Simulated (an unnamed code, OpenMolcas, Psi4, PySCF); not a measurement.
# The cost of calculations on SiH3I

SiH3I (SMILES [SiH3]I) has 5 atoms, and is taken here as neutral and with spin multiplicity 3, which need not be its ground state. A run at the CCSD(T)/def2-TZVP level (105 basis functions) needed 4.8 min in the unnamed code, on 1 thread of an AMD EPYC 7R43 (Zen 3).

Neighbour distances: Si–I 2.44 Å, Si–H 1.48 Å. Single points, run with the unnamed code. Settings: unrestricted.

| Method | Basis | Energy (hartree) | Correlation energy (hartree) | Wall time | Hardware | Notes |
| --- | --- | --- | --- | --- | --- | --- |
| PBE | def2-TZVP (105 functions) | −588.68348 | – | 1.7 min | 1 thread, AMD EPYC 7R43 (Zen 3) | core potential |
| revPBE | def2-TZVP (105 functions) | −588.83440 | – | 2.1 min | 1 thread, AMD EPYC 7R43 (Zen 3) | core potential |
| HF | def2-TZVP (105 functions) | −587.18701 | – | 85 s | 1 thread, AMD EPYC 7R43 (Zen 3) | core potential |
| B3LYP | def2-TZVP (105 functions) | −588.96735 | – | 4.1 min | 1 thread, AMD EPYC 7R43 (Zen 3) | core potential |
| HSE06 | def2-TZVP (105 functions) | −588.72738 | – | 4.3 min | 1 thread, AMD EPYC 7R43 (Zen 3) | core potential |
| PBE0 | def2-TZVP (105 functions) | −588.73555 | – | 3.2 min | 1 thread, AMD EPYC 7R43 (Zen 3) | core potential |
| MP2 | def2-TZVP (105 functions) | −587.79165 | −0.60463 | 63 s | 1 thread, Arm Neoverse V1 | 9 frozen orbitals; core potential |
| RPA@PBE | def2-TZVP (105 functions) | −588.02565 | −0.88074 | 2.6 min | 1 thread, AMD EPYC 7R43 (Zen 3) | 9 frozen orbitals; core potential |
| CCSD(T) | def2-TZVP (105 functions) | −587.80823 | −0.62121 | 4.8 min | 1 thread, AMD EPYC 7R43 (Zen 3) | 9 frozen orbitals; core potential |
| CCSDT | STO-3G (39 functions) | −7137.87464 | −0.05720 | 14 s | 1 thread, Arm Neoverse V1 | 23 frozen orbitals |
| CCSDT(Q) | STO-3G (39 functions) | −7137.87464 | −0.05720 | 14 s | 1 thread, Arm Neoverse V1 | 23 frozen orbitals |
| full CI | STO-3G (39 functions) | −7137.87464 | – | 32 s | 1 thread, Arm Neoverse V1 | 23 frozen orbitals |

No ratio to PBE/def2-TZVP is drawn for the higher levels, because of different hardware or settings or searches for a lower state. MP2/def2-TZVP gives 97 % of the correlation energy of CCSD(T)/def2-TZVP.

The geometry is the same as above. Single points, computed with Psi4 1.11. Settings: def2-TZVP (105 functions); unrestricted; core potential.

| Method | Energy (hartree) | Correlation energy (hartree) | Dipole (D) | Hardware | Notes |
| --- | --- | --- | --- | --- | --- |
| PBE | −588.68346 | – | 1.16 | 1 thread, Intel Xeon Platinum 8259CL (Cascade Lake) |  |
| M06-L | −589.01430 | – | 1.32 | 1 thread, Intel Xeon Platinum 8488C (Sapphire Rapids) | also forces |
| HF | −587.18701 | – | 1.71 | 1 thread, AMD EPYC 9R45 (Zen 5) | also forces |
| BHLYP | −588.79248 | – | 1.73 | 1 thread, Intel Xeon Platinum 8488C (Sapphire Rapids) | also forces |
| B2PLYP | −588.54500 | – | – | 1 thread, Intel Xeon Platinum 8259CL (Cascade Lake) | 9 frozen orbitals; density fitting for correlation |
| MP2 | −587.79165 | −0.60463 | – | 1 thread, AMD EPYC 9R45 (Zen 5) | 9 frozen orbitals |
| MP3 | −587.78103 | −0.59401 | – | 1 thread, AMD EPYC (Zen 3) | 9 frozen orbitals |
| CCSD | −587.79420 | −0.60719 | – | 1 thread, Intel Xeon 6975P-C (Granite Rapids) | 9 frozen orbitals |

MP2 gives 100 % of the correlation energy of CCSD.

The geometry is the same as above. Single points, computed with PySCF 2.14.0. Each one ran with 1 thread of an Arm Neoverse V2.

| Method | Basis | Energy (hartree) | Correlation energy (hartree) | Dipole (D) | Notes |
| --- | --- | --- | --- | --- | --- |
| PBE | def2-TZVP (105 functions) | −588.68348 | – | 1.15 | unrestricted; core potential |
| TPSS | def2-TZVP (105 functions) | −588.76829 | – | 1.24 | unrestricted; core potential |
| B3LYP | def2-TZVP (105 functions) | −588.96735 | – | 1.44 | unrestricted; core potential |
| B2PLYP | def2-TZVP (105 functions) | −588.54501 | – | – | 9 frozen orbitals; unrestricted; core potential |
| CCSD(T) | STO-3G (39 functions) | −7137.87443 | −0.05732 | – | 23 frozen orbitals; restricted open-shell |

The geometry is the same as above. Single points, run with OpenMolcas 26.06. Settings: unrestricted; core potential.

| Method | Basis | Energy (hartree) | Dipole (D) | Hardware | Notes |
| --- | --- | --- | --- | --- | --- |
| PBE | def2-TZVP (105 functions) | −588.68348 | 1.15 | 1 thread, Arm Neoverse V1 |  |
| r²SCAN | def2-TZVP (105 functions) | −588.93590 | 1.39 | 1 thread, Arm Neoverse V1 |  |
| r²SCANh | def2-SVP (59 functions) | −588.80625 | 1.84 | 1 thread, Arm Neoverse V2 | Cholesky decomposition |

The CCSD(T)/def2-TZVP run was launched with `dft run job.yaml --threads 1 --pin off --max-ram 3480MiB --events-out events.jsonl --progress --plain --runs-dir runs`.

Times are wall-clock times, each measured once on a host shared with other jobs, which makes it rough. The unnamed code was a development build of December 2026, and later builds may differ in speed. Unless noted, its times include a search for a lower state from other starts. Results belong to these settings; their convergence is not shown here.
